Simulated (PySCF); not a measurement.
# How long does B3LYP take for C5H9NSi?

C5H9NSi (SMILES N#CC1CC[SiH2]C1) has 16 atoms, and is taken here as neutral and with spin multiplicity 1. A run at the B3LYP/def2-SVP level (147 basis functions) needed 7.8 s in PySCF, on 1 thread of an Arm Neoverse V1.

Neighbour distances include: Si–C 1.91 Å, C–N 1.14 Å, C–C 1.44 to 1.54 Å, Si–H 1.46 to 1.47 Å. Single points, computed with PySCF 2.14.0 (with in-house routines). Settings: def2-SVP (147 functions); density fitting; continuum solvent, acetone. Hardware for each run: 1 thread of an Arm Neoverse V1.
- BP86: 7.6 s; energy −539.92739 hartree, HOMO–LUMO gap 6.73 eV, dipole 4.69 D
- B3LYP: 7.8 s; energy −539.93132 hartree, HOMO–LUMO gap 8.53 eV, dipole 4.71 D

At the same numerical settings on the same kind of machine, B3LYP took about as long as BP86.

Times are wall-clock times, each measured once on a host shared with other jobs, which makes it rough. The results hold for the settings shown, and need not be converged.
